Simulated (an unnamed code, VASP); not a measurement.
# The cost of calculations on Ta2PtN4

The system is a crystal of composition Ta2PtN4. A relaxation of cell and atoms at the r²SCAN+rVV10 level (7 atoms, 4×8×4 k mesh) needed 2.6 min in the unnamed code, on 4 threads of an Intel Xeon at 2.5 GHz (Skylake/Cascade Lake).

Starting cell: 7 atoms, space group Pm, edges of 5.324, 3.291 and 5.982 Å, angles of 90°, 90.6° and 90°, 14.97 Å³ per atom. Relaxation of cell and atoms, computed with the unnamed code. Further output: fields on a grid. Settings: plane waves to 500 eV with PAW; a 4×8×4 k mesh; no spin polarisation. r²SCAN+rVV10 took 2.6 min on 4 threads of an Intel Xeon at 2.5 GHz (Skylake/Cascade Lake). Result: relaxed volume 15.01 Å³/atom, no gap.

The cell is the same as at the start above. Single point with forces and stress, computed with VASP 6.6.1. Settings: plane waves to 600 eV with PAW (N, Pt, Ta_pv); a 4×8×4 k mesh; no spin polarisation; PBEsol. Result: no gap, pressure 0.7 GPa, largest force 0.130 eV/Å.

The r²SCAN+rVV10 run was launched with `dft run input.yaml --threads 4 --pin off --max-ram 4608MiB --backend cpu --events-out ev --progress --plain --runs-dir out`.

Each time is the wall time of a single run on a shared host, where other jobs can slow it. The unnamed code was a development build of December 2026, and later builds may differ in speed. The results hold for the settings shown, and need not be converged.
